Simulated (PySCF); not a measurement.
# What BP86 and r²SCAN cost for C2H3LaN

C2H3LaN has 7 atoms, and is taken here with a charge of +2 and with spin multiplicity 1. A run at the r²SCAN level (88 basis functions) finished in 4.3 s in PySCF, on 2 threads of an Arm Neoverse V2, building on an earlier run.

Neighbour distances: La–N 2.56 Å, C–N 1.16 Å, C–C 1.44 Å, C–H 1.10 Å. Single points with forces, run with PySCF 2.14.0. Settings: La lcecp-0-SVP with ECP47, N def2-SVP, C def2-SVP, H def2-SVP (88 functions); density fitting; one f electron in the core, outside the multiplicity; started from an earlier run. Each one ran with 2 threads of an Arm Neoverse V2.
- BP86: 3.3 s; energy −158.27138 hartree, HOMO–LUMO gap 5.85 eV
- r²SCAN: 4.3 s; energy −158.16020 hartree, HOMO–LUMO gap 6.60 eV

No cost ratio is given, because of a start from an earlier run.

The r²SCAN run was launched with `OMP_NUM_THREADS=2 python run.py`.

Each time is the wall time of a single run on a shared host, where other jobs can slow it. The results hold for the settings shown, and need not be converged.
